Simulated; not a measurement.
# Timings for PbI2: PBE, HSE06 and more

The system is a crystal of composition PbI2. A run at the HSE06 level (3 atoms, 4×4×4 k mesh) needed 37 s, on one NVIDIA H100 GPU and 2 threads of an AMD EPYC 7R13 (Zen 3). Every run below took under a minute.

Cell: 3 atoms, space group R-3m, edges of 7.553 Å, angles of 35.2°, 42.56 Å³ per atom. Single points with bands on a path, run with an electronic-structure code. Settings: no spin polarisation.

| Method | Basis | k mesh | Gap (eV) | Pressure (GPa) | Largest force (eV/Å) | Wall time | Hardware | Notes |
| --- | --- | --- | --- | --- | --- | --- | --- | --- |
| PBE | PAW, 420 eV | 6×6×6 | 2.24 | – | – | 12 s | 4 threads, Arm Neoverse N1 | also Wannier functions |
| r²SCAN | PAW, 500 eV | 6×6×6 | 2.64 | – | – | 16 s | 4 threads, Arm Neoverse N1 | also Wannier functions |
| HSE06 | PAW, 420 eV | 4×4×4 | 2.95 | 0.7 | 0.065 | 37 s | 1 × NVIDIA H100 + 2 threads, AMD EPYC 7R13 (Zen 3) | also forces and stress |

No ratio to PBE is drawn for r²SCAN or HSE06, since the runs differ in hardware or settings.

The r²SCAN run was launched with `dft run input.yaml --threads 4 --pin off --max-ram 3686MiB --backend cpu --events-out ev --progress --plain --runs-dir out`.

Times are wall-clock times, each measured once on a host shared with other jobs, which makes it rough. Other jobs may have used the GPU too. The program was a development build of December 2026, and later builds may differ in speed. Gaps are read on the k mesh, which can miss the band edges. Results belong to these settings; their convergence is not shown here.
